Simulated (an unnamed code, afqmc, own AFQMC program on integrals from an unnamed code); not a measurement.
# Timings for NbSiH3: PBE, CCSD(T) and more

NbSiH3 has 5 atoms, and is taken here as neutral and with spin multiplicity 1. A run at the CCSD(T)/def2-QZVPP level (241 basis functions) needed 18 s in the unnamed code, on one NVIDIA H100 GPU and 1 thread of an AMD EPYC 7R13 (Zen 3).

Neighbour distances: Nb–Si 2.31 Å, Nb–H 1.87 Å, Si–H 1.50 to 1.68 Å. Single points, run with the unnamed code. Settings: core potential.

| Method | Basis | Energy (hartree) | Correlation energy (hartree) | Wall time | Hardware | Notes |
| --- | --- | --- | --- | --- | --- | --- |
| PBE | def2-SVP (64 functions) | −347.86279 | – | 28 s | 1 thread, Arm Neoverse V1 | unrestricted |
| r²SCAN | def2-SVP (64 functions) | −348.00160 | – | 99 s | 1 thread, Arm Neoverse V2 | unrestricted |
| HF | def2-SVP (64 functions) | −346.80852 | – | 13 s | 1 thread, Arm Neoverse V1 | unrestricted |
| B3LYP | def2-SVP (64 functions) | −348.04126 | – | 48 s | 1 thread, Arm Neoverse V1 | unrestricted |
| r²SCAN0 | def2-SVP (64 functions) | −347.95704 | – | 56 s | 1 thread, Arm Neoverse V1 | unrestricted |
| ωB97X-V | def2-SVP (64 functions) | −347.89764 | – | 2.6 min | 1 thread, Arm Neoverse V1 | unrestricted |
| B2PLYP | def2-SVP (64 functions) | −347.67984 | – | 35 s | 1 thread, Arm Neoverse V1 | 9 frozen orbitals; unrestricted |
| RPA@PBE | def2-SVP (64 functions) | −347.18179 | −0.40986 | 28 s | 1 thread, Arm Neoverse V1 | 9 frozen orbitals; unrestricted |
| CCSD(T) | def2-SVP (64 functions) | −347.03507 | −0.26802 | 28 s | 1 thread, Arm Neoverse V1 | 9 frozen orbitals; also forces |
| CCSD(T) | def2-QZVPP (241 functions) | −347.23559 | −0.33817 | 18 s | 1 × NVIDIA H100 + 1 thread, AMD EPYC 7R13 (Zen 3) | 9 frozen orbitals |
| CCSDT(Q) | def2-SVP (64 functions) | −347.04115 | −0.27410 | 88 s | 1 thread, Arm Neoverse V1 | 9 frozen orbitals |

No ratio to PBE/def2-SVP is drawn for the higher levels, because of different hardware or settings or searches for a lower state. ⟨S²⟩ of the unrestricted determinant reaches 1.79, against 0.00 for a pure spin state. CCSDT(Q)/def2-SVP lies 6.08 millihartree below CCSD(T)/def2-SVP. The T1 diagnostic reaches 0.097, so coupled cluster is less dependable here than usual.

The geometry is the same as above. Single points, run with afqmc (an in-house AFQMC program). Settings: 12 correlated electrons; integrals made beforehand.

| Method | Basis | Energy (hartree) | Hardware | Notes |
| --- | --- | --- | --- | --- |
| AFQMC/HF | def2-SVP (64 functions) | −347.03360 | 1 thread, Arm Neoverse V2 | phaseless, with the HF trial state; statistical error 2.16 millihartree |
| AFQMC/HF | def2-TZVP (95 functions) | −347.18605 | 1 × NVIDIA H100 + 2 threads, AMD EPYC 7R13 (Zen 3) | phaseless, with the HF trial state; statistical error 1.00 millihartree |

The CCSD(T)/def2-QZVPP run was launched with `dft run in.yaml --threads 1 --pin off --events-out ev --progress --plain --max-ram 24576MiB --backend cuda --devices 0, --max-vram 18GiB`.

Each time is the wall time of a single run on a host shared with other jobs, which makes it rough. Other jobs may have used the GPU too. The times of the unnamed code are those of a development build of December 2026. Unless noted, its times include a search for a lower state from other starts. Results belong to these settings; their convergence is not shown here.
